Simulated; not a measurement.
How long does CCSD(T) take for C11H16?

C11H16 (SMILES Cc1cc(C)c(C)c(C)c1C) has 27 atoms, and is taken here as neutral and with spin multiplicity 1. A run at the CCSD(T)/def2-TZVPP level (565 basis functions) finished in 2.7 min, on one NVIDIA H100 GPU and 4 threads of an AMD EPYC 7R13 (Zen 3).

Neighbour distances: C–C 1.39 to 1.50 Å, C–H 1.09 to 1.10 Å. Single points, computed with an electronic-structure code. Each run used one NVIDIA H100 GPU and 4 threads of an AMD EPYC 7R13 (Zen 3).

Method      Basis                         Energy (hartree)  Correlation energy (hartree)  HOMO–LUMO gap (eV)  Dipole (D)  Wall time  Notes
LDA         def2-TZVPP (565 functions)    −424.96825        –                             4.58                –           7.0 s
revPBE-D4   def2-TZVPP (565 functions)    −428.93277        –                             4.66                –           4.4 s
B97M-V      def2-TZVPP (565 functions)    −429.00938        –                             5.02                –           6.5 s
r²SCAN-D4   def2-TZVPP (565 functions)    −428.72572        –                             4.97                0.41        5.5 s      also forces
HF          ANO-RCC-VTZP (554 functions)  −426.19841        –                             –                   –           9.5 s
HSE06-D4    def2-TZVPP (565 functions)    −428.44921        –                             5.72                –           5.5 s
PBE0-D4     def2-TZVPP (565 functions)    −428.47715        –                             6.48                –           7.0 s
r²SCANh-D4  def2-TZVPP (565 functions)    −428.71028        –                             5.65                –           3.1 s
PBE-QIDH    def2-TZVPP (565 functions)    −428.39272        –                             –                   –           7.0 s      11 frozen orbitals
MP2         def2-QZVPP (1107 functions)   −427.99690        −1.95259                      –                   –           24 s       11 frozen orbitals
RPA@PBE     def2-TZVPP (565 functions)    −428.91474        −2.98552                      –                   –           6.0 s      11 frozen orbitals
CCSD(T)     def2-TZVPP (565 functions)    −428.02382        −1.99795                      –                   –           2.7 min    11 frozen orbitals

No ratio to LDA/def2-TZVPP is drawn for the higher levels, because of different settings or a GPU on a shared host.

The CCSD(T)/def2-TZVPP run was launched with:
    dft run in.yaml --threads 4 --pin off --events-out ev --progress --plain --max-ram 66560MiB --backend cuda --devices 0, --max-vram 37GiB

Each time is the wall time of a single run on a shared host, where other jobs can slow it. Other jobs may have used the GPU too. The program was a development build of December 2026, and later builds may differ in speed. Unless noted, its times include a search for a lower state from other starts. Results belong to these settings; their convergence is not shown here.
